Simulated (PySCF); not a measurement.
# What BP86 and MP2 cost for Na3I3

Na3I3 has 6 atoms, and is taken here as neutral and with spin multiplicity 1. A run at the MP2/STO-3G level (108 basis functions) finished in 51 s in PySCF, on 1 thread of an Intel Xeon at 2.7 GHz. Every run below took under five minutes.

Neighbour distances: Na–I 2.95 Å. Single points with forces, computed with PySCF 2.14.0. Each run used 1 thread of an Intel Xeon at 2.7 GHz.

| Method | Basis | Energy (hartree) | Correlation energy (hartree) | HOMO–LUMO gap (eV) | Dipole (D) | Wall time | Notes |
| --- | --- | --- | --- | --- | --- | --- | --- |
| BP86 | def2-SVP (123 functions) | −1380.53453 | – | 3.88 | 0.09 | 69 s | core potential |
| HF | def2-SVP (123 functions) | −1375.70597 | – | 9.32 | 0.10 | 38 s | core potential |
| CAM-B3LYP | def2-SVP (123 functions) | −1380.11062 | – | 6.95 | 0.10 | 2.5 min | core potential |
| PBE0 | def2-SVP (123 functions) | −1379.86386 | – | 5.26 | 0.10 | 82 s | core potential |
| ωB97X | def2-SVP (123 functions) | −1380.24851 | – | 8.96 | 0.10 | 2.1 min | core potential |
| MP2 | STO-3G (108 functions) | −21032.16213 | −0.12294 | – | – | 51 s | 57 frozen orbitals |

On like hardware and at like settings, PBE0/def2-SVP took about 1.2 times as long as BP86/def2-SVP. No ratio to BP86/def2-SVP is drawn for MP2/STO-3G, since the runs differ in settings.

The MP2/STO-3G run was launched with `OMP_NUM_THREADS=1 python run.py`.

Times are wall-clock times, each measured once on a shared host, where other jobs can slow it. The results hold for the settings shown, and need not be converged.
